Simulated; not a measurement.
# What HF and r²SCAN cost for BSi2H6

BSi2H6 (SMILES [SiH][BH2-][SiH3]) has 9 atoms, and is taken here with a charge of −1 and with spin multiplicity 1. A run at the r²SCAN-D4/def2-SVPD level (116 basis functions) took 1.1 s, on 2 threads of an Intel Xeon 6975P-C (Granite Rapids).

Neighbour distances: B–Si 1.97 Å, Si–H 1.50 to 1.54 Å, B–H 1.24 Å. Single points, computed with an electronic-structure code. Each one ran with 2 threads of an Intel Xeon 6975P-C (Granite Rapids).
- r²SCAN-D4 (def2-SVPD, 116 functions; no search from other starts): 1.1 s; energy −607.13612 hartree, HOMO–LUMO gap 1.30 eV
- HF (STO-3G, 29 functions): 0.12 s; energy −598.86301 hartree

No ratio is drawn from the two times, since the runs differ in settings. The highest filled level lies above zero in at least one run, where the extra charge is then held only by the finite basis.

The r²SCAN-D4/def2-SVPD run was launched with `dft run input.yaml --threads 2 --pin off --max-ram 4350MiB --events-out events.jsonl --progress --plain --runs-dir runs`.

Times are wall-clock times, each measured once on a shared host, where other jobs can slow it. The program was a development build of December 2026, and later builds may differ in speed. Unless noted, its times include a search for a lower state from other starts. The results hold for the settings shown, and need not be converged.
